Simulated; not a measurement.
# What HF and r²SCAN cost for CH5AlNO

CH5AlNO has 9 atoms, and is taken here with a charge of +1 and with spin multiplicity 1. A run at the r²SCAN-D4/def2-SVP level (85 basis functions) needed 1.2 s, on 2 threads of an Arm Neoverse V2. Every run below took under ten seconds.

Neighbour distances include: Al–O 1.67 Å, Al–N 2.08 Å, Al–C 2.37 Å, C–O 1.43 Å. Single points, computed with an electronic-structure code. Hardware for each run: 2 threads of an Arm Neoverse V2.

| Method | Basis | Energy (hartree) | Wall time | Notes |
| --- | --- | --- | --- | --- |
| r²SCAN-D4 | def2-SVP (85 functions) | −412.97956 | 1.2 s | no search from other starts |
| HF | STO-3G (29 functions) | −406.84717 | 0.10 s |  |

No ratio is drawn from the two times, since the runs differ in settings.

The r²SCAN-D4/def2-SVP run was launched with `dft run input.yaml --threads 2 --pin off --max-ram 4350MiB --events-out events.jsonl --progress --plain --runs-dir runs`.

Times are wall-clock times, each measured once on a shared host, where other jobs can slow it. The program was a development build of December 2026, and later builds may differ in speed. Unless noted, its times include a search for a lower state from other starts. Results belong to these settings; their convergence is not shown here.
